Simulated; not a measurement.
C4H9Cl3Ge at 11 levels of theory: results, times and hardware

C4H9Cl3Ge (SMILES CC(C)[CH2][Ge]([Cl])([Cl])[Cl]) has 17 atoms, and is taken here as neutral and with spin multiplicity 1. A run at the CCSD(T)/def2-TZVPP level (424 basis functions) needed 26 s, on one NVIDIA H100 GPU and 5 threads of an AMD EPYC 7R13 (Zen 3).

Neighbour distances: Ge–Cl 2.14 Å, Ge–C 1.94 Å, C–C 1.52 to 1.53 Å, C–H 1.09 to 1.10 Å. Single points, computed with an electronic-structure code. Each run used one NVIDIA H100 GPU and 5 threads of an AMD EPYC 7R13 (Zen 3).

Method     Basis                       Energy (hartree)  Correlation energy (hartree)  HOMO–LUMO gap (eV)  Dipole (D)  Wall time  Notes
BLYP-D4    def2-TZVPP (424 functions)  −3615.68639       –                             5.42                –           13 s
revPBE-D4  def2-TZVPP (424 functions)  −3615.28692       –                             5.55                –           13 s
B97M-V     def2-TZVPP (424 functions)  −3614.97299       –                             6.27                –           15 s
r²SCAN-D4  def2-TZVPP (424 functions)  −3615.51685       –                             6.06                3.23        16 s       also forces
HSE06-D4   def2-TZVPP (424 functions)  −3614.78189       –                             7.00                –           11 s
LC-ωPBE    def2-TZVPP (424 functions)  −3614.96012       –                             12.71               –           12 s
PBE0-D4    def2-TZVPP (424 functions)  −3614.81525       –                             7.77                –           14 s
B2PLYP     def2-TZVPP (424 functions)  −3614.79631       –                             –                   –           13 s       28 frozen orbitals
MP2        def2-QZVPP (797 functions)  −3612.80476       −1.88369                      –                   –           12 s       28 frozen orbitals
RPA@PBE    def2-TZVPP (424 functions)  −3613.20515       −2.47288                      –                   –           16 s       28 frozen orbitals
CCSD(T)    def2-TZVPP (424 functions)  −3612.50159       −1.66701                      –                   –           26 s       28 frozen orbitals

No ratio to BLYP-D4/def2-TZVPP is drawn for the higher levels, because of different settings or a GPU on a shared host. A busy host probably lengthened several of these runs.

The CCSD(T)/def2-TZVPP run was launched with:
    dft run in.yaml --threads 5 --pin off --events-out ev --progress --plain --max-ram 66560MiB --backend cuda --devices 0, --max-vram 37GiB

Each time is the wall time of a single run on a shared host, where other jobs can slow it. Other jobs may have used the GPU too. The times of the program are those of a development build of December 2026. Unless noted, its times include a search for a lower state from other starts. The results hold for the settings shown, and need not be converged.
